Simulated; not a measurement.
# The cost of calculations on BSi128C127

The system is a supercell of composition BSi128C127. A run at the HSE06 level (256 atoms, 1×1×1 shifted k mesh) took 8.7 min, on one NVIDIA GB300 GPU and 8 threads of an Arm Neoverse V2. Every run below took under ten minutes.

Cell: 256 atoms, edges of 12.312, 10.663 and 20.152 Å, angles of 90°, 10.33 Å³ per atom. Single point with forces, populations and analysis of states, run with an electronic-structure code. Settings: plane waves to 420 eV with PAW; a 1×1×1 shifted k mesh; spin-polarised; symmetry off. HSE06 took 8.7 min on one NVIDIA GB300 GPU and 8 threads of an Arm Neoverse V2. Result: largest force 0.679 eV/Å.

At one k point in this cell, the results of HSE06 may be off. The forces show that the atoms are well away from equilibrium.

Starting cell: 256 atoms, edges of 12.312, 10.663 and 20.152 Å, angles of 90°, 10.33 Å³ per atom. Its atoms' positions may differ from those above. Relaxation of the atoms, run with an electronic-structure code. Further output: populations. Settings: plane waves to 420 eV with PAW; a 1×1×1 shifted k mesh; spin-polarised; symmetry off. PBEsol took 42 s on one NVIDIA GB300 GPU and 8 threads of an Arm Neoverse V2. Result: gap 0.15 eV, net moment 1.00 μB.

The HSE06 run was launched with `dft run in.yaml --threads 8 --pin off --max-ram 118750MiB --runs-dir r --events-out ev --progress --plain --backend cuda --devices 0,`.

Times are wall-clock times, each measured once on a host shared with other jobs, which makes it rough. Other jobs may have used the GPU too. The program was a development build of December 2026, and later builds may differ in speed. With spin, its times can include a search for a lower state. Gaps lie between the cell's highest filled and lowest empty level on the k mesh. Results belong to these settings; their convergence is not shown here.
